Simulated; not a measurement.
# Timings for K8Mg2Nb6O24: PBEsol and r²SCAN

The system is a supercell of composition K8Mg2Nb6O24. A run at the r²SCAN level (40 atoms, 1×1×1 shifted k mesh) needed 7.2 s, on one NVIDIA GB300 GPU and 8 threads of an Arm Neoverse V2. Every run below took under a minute.

Cell: 40 atoms, edges of 7.973 Å, angles of 90°, 12.67 Å³ per atom. Single point with forces, populations and analysis of states, run with an electronic-structure code. Settings: plane waves to 500 eV with PAW; a 1×1×1 shifted k mesh; spin-polarised; symmetry off; total moment held. r²SCAN took 7.2 s on one NVIDIA GB300 GPU and 8 threads of an Arm Neoverse V2. Result: gap 0.45 eV, largest force 0.401 eV/Å, net moment 2.00 μB.

Starting cell: 40 atoms, edges of 7.973 Å, angles of 90°, 12.67 Å³ per atom. Its atoms' positions may differ from those above. Relaxation of the atoms, run with an electronic-structure code. Further output: populations. Settings: plane waves to 420 eV with PAW; a 1×1×1 shifted k mesh; no spin polarisation; symmetry off. PBEsol took 40 s on 8 threads of an Intel Xeon Platinum 8259CL (Cascade Lake). Result: gap 0.02 eV.

The r²SCAN run was launched with `dft run in.yaml --threads 8 --pin off --max-ram 118750MiB --runs-dir r --events-out ev --progress --plain --backend cuda --devices 0,`.

Times are wall-clock times, each measured once on a host shared with other jobs, which makes it rough. Other jobs may have used the GPU too. The program was a development build of December 2026, and later builds may differ in speed. With spin, its times can include a search for a lower state. Gaps lie between the cell's highest filled and lowest empty level on the k mesh. The 1×1×1 mesh is coarse, and a denser one would cost more. Some runs may not have reached the lowest state. Results belong to these settings; their convergence is not shown here.
